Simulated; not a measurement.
# The cost of calculations on C2H3KTe

C2H3KTe has 7 atoms, and is taken here as neutral and with spin multiplicity 1. A run at the r²SCAN-D4/def2-SVP level (93 basis functions) took 2.7 s, on 2 threads of an Arm Neoverse V1. Every run below took under ten seconds.

Neighbour distances include: K–Te 3.41 Å, C–Te 2.04 Å, K–C 2.83 to 3.09 Å, C–C 1.20 Å. Single points, computed with an electronic-structure code. Hardware for each run: 2 threads of an Arm Neoverse V1.
- r²SCAN-D4 (def2-SVP, 93 functions; no search from other starts; core potential): 2.7 s; energy −945.66680 hartree
- HF (STO-3G, 53 functions): 0.40 s; energy −7216.57013 hartree

No cost ratio is given, since the runs differ in settings.

The r²SCAN-D4/def2-SVP run was launched with `dft run input.yaml --threads 2 --pin off --max-ram 4350MiB --events-out events.jsonl --progress --plain --runs-dir runs`.

Each time is the wall time of a single run on a host shared with other jobs, which makes it rough. The program was a development build of December 2026, and later builds may differ in speed. Unless noted, its times include a search for a lower state from other starts. Results belong to these settings; their convergence is not shown here.
